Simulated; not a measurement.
# Timings for HfN2: PBE, RPA@PBE and more

HfN2 has 3 atoms, and is taken here as neutral and with spin multiplicity 7, which need not be its ground state. A run at the RPA@PBE/def2-SVP level (60 basis functions) took 22 s, on 1 thread of an AMD EPYC 7R13 (Zen 3).

Neighbour distances: Hf–N 1.96 Å. Single points, computed with an electronic-structure code. Settings: def2-SVP (60 functions); unrestricted; core potential. Each one ran with 1 thread of an AMD EPYC 7R13 (Zen 3).

| Method | Energy (hartree) | Correlation energy (hartree) | Dipole (D) | Wall time | Notes |
| --- | --- | --- | --- | --- | --- |
| PBE | −156.97126 | – | – | 20 s |  |
| r²SCAN | −157.04075 | – | 2.31 | 72 s | also forces |
| HF | −156.04829 | – | – | 5.5 s |  |
| B3LYP | −157.08560 | – | – | 13 s |  |
| r²SCAN0 | −156.98271 | – | – | 30 s |  |
| ωB97M-V | −156.94772 | – | 2.76 | 46 s | also forces |
| B2PLYP | −156.78601 | – | – | 15 s | 6 frozen orbitals |
| RPA@PBE | −156.50824 | −0.56919 | – | 22 s | 6 frozen orbitals |

No ratio to PBE is drawn for the higher levels, because of different settings or searches for a lower state.

The RPA@PBE run was launched with `dft run in.yaml --threads 1 --pin off --events-out ev --progress --plain --max-ram 2816MiB --backend cpu`.

Each time is the wall time of a single run on a shared host, where other jobs can slow it. The times of the program are those of a development build of December 2026. Unless noted, its times include a search for a lower state from other starts. The results hold for the settings shown, and need not be converged.
